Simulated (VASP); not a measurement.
# C (Fd-3m) in VASP: a series of runs

The runs below take C through elastic constants, with LDA.

Everything below comes from runs of VASP 6.6.1. Logs are shortened: lines on timing, memory, paths and dates and some standing lists are left out, and cuts for length are marked.

**1. The crystal as given**

The structure is cubic, space group Fd-3m (No. 227). Conventional cell: a = 3.496 Å, b = 3.496 Å, c = 3.496 Å, α = 90.00°, β = 90.00°, γ = 90.00°. C (site symmetry -43m) has 4 C at 1.51 Å as nearest neighbours.

This isn't the form of C at room conditions, which is graphite.

**2. Elastic constants, LDA**

INCAR

```
PREC     = Accurate       # precision mode
ENCUT    = 600            # plane-wave cutoff, eV
EDIFF    = 1E-8           # SCF threshold, eV
ISMEAR   = 0              # smearing method
SIGMA    = 0.01           # smearing width, eV
LREAL    = F              # projectors in reciprocal space
LASPH    = T              # aspherical terms in the spheres
NELM     = 60             # most SCF steps
ALGO     = Normal         # electronic algorithm
ISIF     = 3              # what is computed and relaxed
LWAVE    = F              # write WAVECAR
LCHARG   = T              # write CHGCAR
GGA      = CA             # functional
IBRION   = 6              # ionic algorithm
NFREE    = 2            
POTIM    = 0.015          # step
NSW      = 1              # ionic steps
```

KPOINTS

```
regular mesh
0
Gamma
  10 10 10
```

POSCAR

```
C
1.0
    0.0000000000      1.7480711187      1.7480711187
    1.7480711187      0.0000000000      1.7480711187
    1.7480711187      1.7480711187      0.0000000000
C
2
Direct
    0.5000000000      0.5000000000      0.5000000000
    0.7500000000      0.7500000000      0.7500000000
```

Potentials or basis: VASP PAW LDA potentials, release 64 (C).

On the command line:

```
$ cat potpaw_LDA.64/C/POTCAR > POTCAR
$ mpirun -np 1 vasp_std > vasp.out
```

OUTCAR:

```text
PREC = Accurate
   ENCUT = 600
   EDIFF = 1E-8
   ISMEAR = 0
   LREAL = F
   LASPH = T
   NELM = 60
   ISIF = 3
   GGA = CA
   IBRION = 6
   NFREE = 2
   POTIM = 0.015
   NSW = 1

 ion  position               nearest neighbor table
   1  0.500  0.500  0.500-   2 1.51   2 1.51   2 1.51   2 1.51
   2  0.750  0.750  0.750-   1 1.51   1 1.51   1 1.51   1 1.51

  LATTYP: Found a face centered cubic cell.
 ALAT       =     3.4961422374

  Lattice vectors:

 A1 = (   0.0000000000,   1.7480711187,   1.7480711187)
 A2 = (   1.7480711187,   0.0000000000,   1.7480711187)
 A3 = (   1.7480711187,   1.7480711187,   0.0000000000)

Analysis of symmetry for initial positions (statically):
[... 5 lines left out ...]
 face centered cubic supercell.

 Subroutine GETGRP returns: Found 48 space group operations
 (whereof 24 operations were pure point group operations)
 out of a pool of 48 trial point group operations.

The static configuration has the point symmetry T_d .
 The point group associated with its full space group is O_h .

Analysis of symmetry for dynamics (positions and initial velocities):
[... 5 lines left out ...]
 face centered cubic supercell.

 Subroutine GETGRP returns: Found 48 space group operations
 (whereof 24 operations were pure point group operations)
 out of a pool of 48 trial point group operations.

The dynamic configuration has the point symmetry T_d .
 The point group associated with its full space group is O_h .

 Subroutine INISYM returns: Found 48 space group operations
 (whereof 24 operations are pure point group operations),
 and found     1 'primitive' translations

----------------------------------------------------------------------------------------

                                     Primitive cell

  volume of cell :      10.6833

  direct lattice vectors                    reciprocal lattice vectors
     0.000000000  1.748071119  1.748071119    -0.286029553  0.286029553  0.286029553
     1.748071119  0.000000000  1.748071119     0.286029553 -0.286029553  0.286029553
     1.748071119  1.748071119  0.000000000     0.286029553  0.286029553 -0.286029553

  length of vectors
     2.472145884  2.472145884  2.472145884     0.495417718  0.495417718  0.495417718

  position of ions in fractional coordinates (direct lattice)
     0.500000000  0.500000000  0.500000000
     0.750000000  0.750000000  0.750000000

  ion indices of the primitive-cell ions
   primitive index   ion index
                 1           1
                 2           2

----------------------------------------------------------------------------------------

 KPOINTS: regular mesh

Automatic generation of k-mesh.
 Grid dimensions read from file:
 generate k-points for:   10   10   10

 Generating k-lattice:

  Cartesian coordinates                     Fractional coordinates (reciprocal lattice)
    -0.028602955  0.028602955  0.028602955     0.100000000  0.000000000  0.000000000
     0.028602955 -0.028602955  0.028602955     0.000000000  0.100000000  0.000000000
     0.028602955  0.028602955 -0.028602955     0.000000000  0.000000000  0.100000000

  Length of vectors
     0.049541772  0.049541772  0.049541772

  Shift w.r.t. Gamma in fractional coordinates (k-lattice)
     0.000000000  0.000000000  0.000000000

[... 92 lines left out ...]

 Free energy of the ion-electron system (eV)
  ---------------------------------------------------
  ext. energy  EPLUGINS =         0.00000000
  ---------------------------------------------------
  free energy    TOTEN  =       -20.23328228 eV

  energy without entropy =      -20.23328228  energy(sigma->0) =      -20.23328228

------------------------ aborting loop because EDIFF is reached ----------------------------------------

  FORCE on cell =-STRESS in cart. coord.  units (eV):
  Direction    XX          YY          ZZ          XY          YZ          ZX
  --------------------------------------------------------------------------------------
  -------------------------------------------------------------------------------------
  Total        1.0637553      1.0637553      1.0637553     -0.0000000     -0.0000000     -0.0000000
  in kB      159.5309777    159.5309777    159.5309777     -0.0000000     -0.0000000     -0.0000000
  external PRESSURE =     159.5309777 kB  Pullay stress =       0.0000000 kB
[... 89 lines left out ...]
  FREE ENERGIE OF THE ION-ELECTRON SYSTEM (eV)
  ---------------------------------------------------
  free  energy   TOTEN  =       -20.2083699811 eV

  energy  without entropy=      -20.2083699811  energy(sigma->0) =      -20.20836998

[... ionic steps 4 to 12 ...]

--------------------------------------- Ionic step       13  -------------------------------------------

 number of electron       7.9999999 magnetization

------------------------ aborting loop because EDIFF is reached ----------------------------------------
[... 67 lines left out ...]
--------------------------------------- Ionic step       15  -------------------------------------------

 number of electron       7.9999999 magnetization

 Free energy of the ion-electron system (eV)
  ---------------------------------------------------
  ext. energy  EPLUGINS =         0.00000000
  ---------------------------------------------------
  free energy    TOTEN  =       -20.22863708 eV

  energy without entropy =      -20.22863708  energy(sigma->0) =      -20.22863708

 E-fermi :  11.0377     XC(G=0): -13.7919

 val. band max:       10.8612832726   @ k =   0.0000   0.0000   0.0000
 cond. band min:      14.8909914994   @ k =   0.4000   0.4000   0.0000
 fundamental gap:      4.0297082269
 Fermi energy:        11.0376984353

 k-point     1 :       0.0000    0.0000    0.0000
  band No.  band energies     occupation
      1     -11.5148      2.00000
      2      10.3771      2.00000
      3      10.6226      2.00000
      4      10.8613      2.00000
      5      16.1201      0.00000
      6      16.3271      0.00000
      7      16.5455      0.00000
      8      25.5692      0.00000
[... 243 lines left out ...]
 k-point    24 :       0.4000    0.3000    0.0000
  band No.  band energies     occupation
      1      -6.7313      2.00000
      2       2.5352      2.00000
      3       4.2281      2.00000
      4       4.9611      2.00000
      5      15.5610      0.00000
      6      18.7516      0.00000
      7      25.2323      0.00000
      8      25.4413      0.00000

 [... further k-points ...]
[... 5 lines left out ...]
  --------------------------------------------------------------------------------------
  -------------------------------------------------------------------------------------
  Total        1.0663062      1.0717424      1.0717424      0.0000000     -0.0918114      0.0000000
  in kB      159.9135378    160.7288073    160.7288073      0.0000000    -13.7689241      0.0000000
  external PRESSURE =     160.4570508 kB  Pullay stress =       0.0000000 kB
[... 17 lines left out ...]
  FREE ENERGIE OF THE ION-ELECTRON SYSTEM (eV)
  ---------------------------------------------------
  free  energy   TOTEN  =       -20.2286370831 eV

  energy  without entropy=      -20.2286370831  energy(sigma->0) =      -20.22863708

 INTERNAL STRAIN TENSORS FROM STRAINED CELLS
 ============================================

 INTERNAL STRAIN TENSOR FOR ION    1 for displacements in x,y,z  (eV/Angst):
          X           Y           Z          XY          YZ          ZX
  --------------------------------------------------------------------------------
  x    -0.00000     0.00000    -0.00000     0.00000     6.12363     0.00000
  y     0.00000     0.00000    -0.00000     0.00000     0.00000     6.12349
  z     0.00000    -0.00000     0.00000     6.12437     0.00000     0.00000

 INTERNAL STRAIN TENSORS FROM DISPLACED ATOMS
 ============================================

 INTERNAL STRAIN TENSOR FOR ION    1 for displacements in x,y,z  (eV/Angst):
          X           Y           Z          XY          YZ          ZX
  --------------------------------------------------------------------------------
  x    -0.00000    -0.00000    -0.00000     0.00000     6.12315     0.00000
  y    -0.00000     0.00000    -0.00000     0.00000     0.00000     6.12315
  z    -0.00000    -0.00000    -0.00000     6.12315     0.00000     0.00000

 INTERNAL STRAIN TENSOR FOR ION    2 for displacements in x,y,z  (eV/Angst):
          X           Y           Z          XY          YZ          ZX
  --------------------------------------------------------------------------------
  x     0.00000     0.00000     0.00000     0.00000    -6.12315     0.00000
  y     0.00000    -0.00000     0.00000     0.00000     0.00000    -6.12315
  z     0.00000     0.00000     0.00000    -6.12315     0.00000     0.00000

 Eigenvectors and eigenvalues of the dynamical matrix
 ----------------------------------------------------

   1 f  =   40.988879 THz   257.540725 2PiTHz 1367.241846 cm-1   169.516308 meV
             X         Y         Z           dx          dy          dz
      1.748071  1.748071  1.748071     0.000000   -0.707107    0.000000
      2.622107  2.622107  2.622107     0.000000    0.707107    0.000000
[... 21 lines left out ...]
   6 f  =    0.000000 THz     0.000000 2PiTHz    0.000000 cm-1     0.000000 meV
             X         Y         Z           dx          dy          dz
      1.748071  1.748071  1.748071     0.000000    0.000000    0.707107
      2.622107  2.622107  2.622107     0.000000    0.000000    0.707107

--------------------------------------------------------------------------------------------------------

 ELASTIC MODULI CONTR FROM IONIC RELAXATION (kBar)
 Direction    XX          YY          ZZ          XY          YZ          ZX
 --------------------------------------------------------------------------------
 XX          -0.0000     -0.0000     -0.0000      0.0000      0.0000      0.0000
 YY          -0.0000     -0.0000     -0.0000      0.0000      0.0000     -0.0000
 ZZ          -0.0000     -0.0000     -0.0000      0.0000      0.0000      0.0000
 XY           0.0000      0.0000      0.0000   -136.1989      0.0000      0.0000
 YZ           0.0000      0.0000      0.0000      0.0000   -136.1989      0.0000
 ZX           0.0000     -0.0000      0.0000      0.0000      0.0000   -136.1989
 --------------------------------------------------------------------------------

 TOTAL ELASTIC MODULI (kBar)
 Direction    XX          YY          ZZ          XY          YZ          ZX
 --------------------------------------------------------------------------------
 XX       11622.4239   1778.6435   1778.6435     -0.0000      0.0000      0.0000
 YY        1778.6435  11622.4239   1778.6435     -0.0000     -0.0000     -0.0000
 ZZ        1778.6435   1778.6435  11622.4239      0.0000      0.0000      0.0000
 XY          -0.0000     -0.0000      0.0000   6344.7335     -0.0000     -0.0000
 YZ           0.0000     -0.0000      0.0000     -0.0000   6344.7335      0.0000
 ZX           0.0000     -0.0000      0.0000     -0.0000      0.0000   6344.7335
 --------------------------------------------------------------------------------
```

It took 1.7 min on 1 thread of Intel Xeon Platinum 8259CL at 2.50GHz (Skylake/Cascade Lake), shared host; peak memory 0.16 GiB.

Results:

```
Elastic constants C11, C12, C44 : 1178, 194, 634 GPa
Voigt bulk modulus              : 522 GPa
Highest phonon frequency at Γ   : 1367 cm⁻¹
```

Phonon frequencies in cm⁻¹ (negative: imaginary):
| q point | frequencies |
| --- | --- |
| (0.000, 0.000, 0.000) | 0 0 0 1367 1367 1367 |

Elastic tensor in Voigt notation (GPa, in the Cartesian axes of the cell as first typed):
```
1178  194  194    0    0    0
 194 1178  194    0    0    0
 194  194 1178    0    0    0
   0    0    0  634    0    0
   0    0    0    0  634    0
   0    0    0    0    0  634
```

Clamped-ion elastic tensor (GPa):
```
1178  194  194    0    0    0
 194 1178  194    0    0    0
 194  194 1178    0    0    0
   0    0    0  648    0    0
   0    0    0    0  648    0
   0    0    0    0    0  648
```

Note on the elastic constants: the cell is under a pressure of 16.0 GPa, the mean of the first three numbers on OUTCAR's first "in kB" line. By the convention of its IBRION = 6 tables, VASP leaves the pressure out of the nine constants of the upper-left block (C11, C12, …, C33). The slopes of stress against strain, which give the moduli and decide stability, include it. So 16.0 GPa was added to those nine, and the others, such as C44, are unchanged. That makes C11 1178 GPa in place of 1162, and the Voigt bulk modulus 522 GPa in place of 506. The table in the OUTCAR excerpt is as VASP printed it.

Caveat: the cell is under stress, which shifts elastic constants.

**3. Elastic constants, LDA**

This run uses another cell than the first one, of 5.39 Å³/atom, 1.010 times its volume.

INCAR

```
PREC = Accurate
ENCUT = 600
EDIFF = 1E-8
ISMEAR = 0
SIGMA = 0.01
LREAL = F
LASPH = T
NELM = 80
ALGO = Normal
ISIF = 3
LWAVE = F
LCHARG = F
GGA = CA
IBRION = 6
NFREE = 2
POTIM = 0.015
NSW = 1
```

KPOINTS is that of step 2.

POSCAR

```
C
1.0
    0.0000000000      1.7537826711      1.7537826711
    1.7537826711      0.0000000000      1.7537826711
    1.7537826711      1.7537826711      0.0000000000
C
2
Direct
    0.5000000000      0.5000000000      0.5000000000
    0.7500000000      0.7500000000      0.7500000000
```

Potentials or basis: VASP PAW LDA potentials, release 64 (C).

On the command line:

```
$ cat potpaw_LDA.64/C/POTCAR > POTCAR
$ mpirun -np 1 vasp_std > vasp.out
```

Wall time 1.7 min (1 thread of Intel Xeon Platinum 8259CL at 2.50GHz (Skylake/Cascade Lake), shared host); peak memory 0.16 GiB.

The run converged. Its results:

```yaml
Elastic_constants_C11_C12_C44: 1154, 179, 621 GPa
Voigt_bulk_modulus: 504 GPa
Highest_phonon_frequency_at_Γ: 1354 cm⁻¹
```

Phonon frequencies in cm⁻¹ (negative: imaginary):
| q point | frequencies |
| --- | --- |
| (0.000, 0.000, 0.000) | 0 0 0 1354 1354 1354 |

Elastic tensor in Voigt notation (GPa, in the Cartesian axes of the cell as first typed):
```
1154  179  179    0    0    0
 179 1154  179    0    0    0
 179  179 1154    0    0    0
   0    0    0  621    0    0
   0    0    0    0  621    0
   0    0    0    0    0  621
```

Clamped-ion elastic tensor (GPa):
```
1154  179  179    0    0    0
 179 1154  179    0    0    0
 179  179 1154    0    0    0
   0    0    0  633    0    0
   0    0    0    0  633    0
   0    0    0    0    0  633
```

Note on the elastic constants: here the cell is under a pressure of 10.9 GPa, so 10.9 GPa was added to the nine constants of the upper-left block (C11, C12, …, C33). That makes C11 1154 GPa in place of 1143, and the Voigt bulk modulus 504 GPa in place of 493.

Caveat: the cell is under stress, which shifts elastic constants.

**4. Elastic constants, LDA**

This run uses another cell than the first one, of 5.43 Å³/atom, 1.016 times its volume.

INCAR

```
SYSTEM = C
PREC = Accurate ; ENCUT = 600
EDIFF = 1E-8 ; ISMEAR = 0
SIGMA = 0.01 ; LREAL = .False.
LASPH = .True. ; NELM = 100
ALGO = Normal ; ISIF = 3
LWAVE = .False. ; LCHARG = .False.
IBRION = 6 ; NFREE = 2
POTIM = 0.015 ; NSW = 1
```

KPOINTS

```
Automatic mesh
0
Gamma
  10 10 10
  0 0 0
```

POSCAR

```
C
1.0
    0.0000000000      1.7573025676      1.7573025676
    1.7573025676      0.0000000000      1.7573025676
    1.7573025676      1.7573025676      0.0000000000
C
2
Direct
    0.5000000000      0.5000000000      0.5000000000
    0.7500000000      0.7500000000      0.7500000000
```

On the command line:

```
$ cat potpaw_LDA.64/C/POTCAR > POTCAR
$ mpirun -np 1 vasp_std > vasp.out
```

Wall time 1.7 min (1 thread of Intel Xeon Platinum 8259CL at 2.50GHz (Skylake/Cascade Lake), shared host); peak memory 0.15 GiB.

It converged, with:

```
Elastic constants C11, C12, C44 : 1139, 171, 613 GPa
Voigt bulk modulus              : 493 GPa
Highest phonon frequency at Γ   : 1346 cm⁻¹
```

Phonon frequencies in cm⁻¹ (negative: imaginary):
```csv
q point,frequencies
"(0.000, 0.000, 0.000)",0 0 0 1346 1346 1346
```

Elastic tensor in Voigt notation (GPa, in the Cartesian axes of the cell as first typed):
```
1139  171  171    0    0    0
 171 1139  171    0    0    0
 171  171 1139    0    0    0
   0    0    0  613    0    0
   0    0    0    0  613    0
   0    0    0    0    0  613
```

Clamped-ion elastic tensor (GPa):
```
1139  171  171    0    0    0
 171 1139  171    0    0    0
 171  171 1139    0    0    0
   0    0    0  623    0    0
   0    0    0    0  623    0
   0    0    0    0    0  623
```

Note on the elastic constants: here the cell is under a pressure of 7.9 GPa, so 7.9 GPa was added to the nine constants of the upper-left block (C11, C12, …, C33). That makes C11 1139 GPa in place of 1131, and the Voigt bulk modulus 493 GPa in place of 486.

Caveat: the cell is under stress, which shifts elastic constants.

**5. Elastic constants, LDA**

This run uses another cell than the first one, of 5.46 Å³/atom, 1.022 times its volume.

INCAR

```
PREC = Accurate ; ENCUT = 600
EDIFF = 1E-8 ; ISMEAR = 0
SIGMA = 0.01 ; LREAL = F
LASPH = T ; NELM = 80
ALGO = Normal ; ISIF = 3
LWAVE = F ; LCHARG = F
GGA = CA ; IBRION = 6
NFREE = 2 ; POTIM = 0.015
NSW = 1
```

KPOINTS

```
Automatic mesh
0
Gamma
  10 10 10
```

POSCAR

```
C
1.0
    0.0000000000      1.7609084281      1.7609084281
    1.7609084281      0.0000000000      1.7609084281
    1.7609084281      1.7609084281      0.0000000000
C
2
Direct
    0.5000000000      0.5000000000      0.5000000000
    0.7500000000      0.7500000000      0.7500000000
```

On the command line:

```
$ cat potpaw_LDA.64/C/POTCAR > POTCAR
$ mpirun -np 1 vasp_std > vasp.out
```

It took 2 min on 1 thread of Intel Xeon Platinum 8259CL at 2.50GHz (Skylake/Cascade Lake), shared host; peak memory 0.15 GiB.

It converged, with:

| Quantity | Value |
| --- | --- |
| Elastic constants C11, C12, C44 | 1124, 162, 605 GPa |
| Voigt bulk modulus | 483 GPa |
| Highest phonon frequency at Γ | 1338 cm⁻¹ |

Phonon frequencies in cm⁻¹ (negative: imaginary):
| q point | frequencies |
| --- | --- |
| (0.000, 0.000, 0.000) | 0 0 0 1338 1338 1338 |

Elastic tensor in Voigt notation (GPa, in the Cartesian axes of the cell as first typed):
```
1124  162  162    0    0    0
 162 1124  162    0    0    0
 162  162 1124    0    0    0
   0    0    0  605    0    0
   0    0    0    0  605    0
   0    0    0    0    0  605
```

Clamped-ion elastic tensor (GPa):
```
1124  162  162    0    0    0
 162 1124  162    0    0    0
 162  162 1124    0    0    0
   0    0    0  614    0    0
   0    0    0    0  614    0
   0    0    0    0    0  614
```

Note on the elastic constants: here the cell is under a pressure of 4.9 GPa, so 4.9 GPa was added to the nine constants of the upper-left block (C11, C12, …, C33). That makes C11 1124 GPa in place of 1119, and the Voigt bulk modulus 483 GPa in place of 478.

Caveat: the cell is under stress, which shifts elastic constants.

**6. Elastic constants, LDA**

This run uses another cell than the first one, of 5.51 Å³/atom, 1.031 times its volume.

INCAR

```
SYSTEM = C
PREC = Accurate ; ENCUT = 600
EDIFF = 1E-8 ; ISMEAR = 0
SIGMA = 0.01 ; LREAL = .FALSE.
LASPH = .TRUE. ; NELM = 80
ALGO = Normal ; ISIF = 3
LWAVE = .FALSE. ; LCHARG = .FALSE.
NBANDS = 11 ; IBRION = 6
NFREE = 2 ; POTIM = 0.015
NSW = 1
```

KPOINTS

```
Automatic mesh
0
G
  10 10 10
  0 0 0
```

POSCAR

```
C
1.0
    0.0000000000      1.7658696213      1.7658696213
    1.7658696213      0.0000000000      1.7658696213
    1.7658696213      1.7658696213      0.0000000000
C
2
Direct
    0.5000000000      0.5000000000      0.5000000000
    0.7500000000      0.7500000000      0.7500000000
```

Potentials or basis: VASP PAW LDA potentials, release 64 (C).

On the command line:

```
$ cat potpaw_LDA.64/C/POTCAR > POTCAR
$ mpirun -np 1 vasp_std > vasp.out
```

Wall time 2.4 min (1 thread of Intel Xeon Platinum 8259CL at 2.50GHz (Skylake/Cascade Lake), shared host); peak memory 0.17 GiB.

The run converged. Its results:

```yaml
Elastic_constants_C11_C12_C44: 1104, 150, 594 GPa
Voigt_bulk_modulus: 468 GPa
Highest_phonon_frequency_at_Γ: 1326 cm⁻¹
```

Phonon frequencies in cm⁻¹ (negative: imaginary):
```
              q point           frequencies
(0.000, 0.000, 0.000)  0 0 0 1326 1326 1326
```

Elastic tensor in Voigt notation (GPa, in the Cartesian axes of the cell as first typed):
```
1104  150  150    0    0    0
 150 1104  150    0    0    0
 150  150 1104    0    0    0
   0    0    0  594    0    0
   0    0    0    0  594    0
   0    0    0    0    0  594
```

Clamped-ion elastic tensor (GPa):
```
1104  150  150    0    0    0
 150 1104  150    0    0    0
 150  150 1104    0    0    0
   0    0    0  601    0    0
   0    0    0    0  601    0
   0    0    0    0    0  601
```

Note on the elastic constants: here the cell is under a pressure of 0.84 GPa, so 0.84 GPa was added to the nine constants of the upper-left block (C11, C12, …, C33). That makes C11 1104 GPa in place of 1103, and the Voigt bulk modulus 468 GPa in place of 467.
